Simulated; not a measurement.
# CH6GaNSi at 4 levels of theory: results, times and hardware

CH6GaNSi has 10 atoms, and is taken here as neutral and with spin multiplicity 1. A run at the CCSD(T)/def2-SVP level (108 basis functions) took 15 s, on 2 threads of an Intel Xeon at 2.5 GHz (Skylake/Cascade Lake).

Neighbour distances include: Ga–C 2.15 Å, Si–N 1.80 Å, Si–C 1.84 Å, Si–H 1.49 to 1.50 Å. Single points, computed with an electronic-structure code. Each run used 2 threads of an Intel Xeon at 2.5 GHz (Skylake/Cascade Lake).
- PBE0 (def2-TZVPD, 225 functions; also forces): 16 s; energy −2310.39296 hartree, HOMO–LUMO gap 4.15 eV, dipole 1.40 D
- MP2 (def2-TZVPP, 236 functions; 16 frozen orbitals): 12 s; energy −2308.78792 hartree, correlation energy −0.72462 hartree
- CCSD(T) (def2-SVP, 108 functions; 16 frozen orbitals): 15 s; energy −2308.26825 hartree, correlation energy −0.66896 hartree

No ratio to PBE0/def2-TZVPD is drawn for MP2/def2-TZVPP or CCSD(T)/def2-SVP, since the runs differ in settings.

Another geometry was used too. Neighbour distances include: Ga–C 2.26 Å, Si–N 1.81 Å, Si–C 1.87 Å, Si–H 1.47 to 1.48 Å. Single point, run with an electronic-structure code. Settings: def2-SVP (108 functions); no search from other starts. r²SCAN-D4 took 3.9 s on 2 threads of an Intel Xeon at 2.5 GHz (Skylake/Cascade Lake). Result: energy −2310.32603 hartree.

The CCSD(T)/def2-SVP run was launched with `dft run input.yaml --threads 2 --pin off --max-ram 4350MiB --events-out events.jsonl --progress --plain --runs-dir runs`.

Times are wall-clock times, each measured once on a host shared with other jobs, which makes it rough. The times of the program are those of a development build of December 2026. Unless noted, its times include a search for a lower state from other starts. The results hold for the settings shown, and need not be converged.
